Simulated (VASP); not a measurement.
# The cost of calculations on CsEuF3

The system is a crystal of composition CsEuF3. A run at the r²SCAN+U level (5 atoms, 4×4×4 k mesh) finished in 8.6 min in VASP, with 1 MPI rank on an Intel Xeon Platinum 8559C (Emerald Rapids). Every run below took under ten minutes.

Cell: 5 atoms, space group Pm-3m, edges of 4.963 Å, angles of 90°, 24.45 Å³ per atom. Single point with populations, run with VASP 6.6.1. Settings: plane waves to 800 eV with PAW (Cs_sv, Eu, F); a 4×4×4 k mesh; spin-polarised. r²SCAN+U (U = 2.4 eV on Eu) took 8.6 min with 1 MPI rank on an Intel Xeon Platinum 8559C (Emerald Rapids). Result: gap 0.47 eV, pressure −3.9 GPa, net moment 7.00 μB.

The time of r²SCAN+U includes a first step with PBE, which took 3.6 min.

Another cell: 5 atoms, space group Pm-3m, edges of 4.984 Å, angles of 90°, 24.76 Å³ per atom. Single point, computed with VASP 6.6.1. Settings: plane waves to 600 eV with PAW (Cs_sv, Eu, F); a 4×4×4 shifted k mesh; no spin polarisation. PBE took 30 s with 1 MPI rank on an Intel Xeon Platinum 8488C (Sapphire Rapids). Result: no gap, pressure −4.5 GPa.

Each step of the r²SCAN+U run was launched with `mpirun -np 1 vasp_std > vasp.out`.

Times are wall-clock times, each measured once on a host shared with other jobs, which makes it rough. Gaps are read on the k mesh, which can miss the band edges. The results hold for the settings shown, and need not be converged.
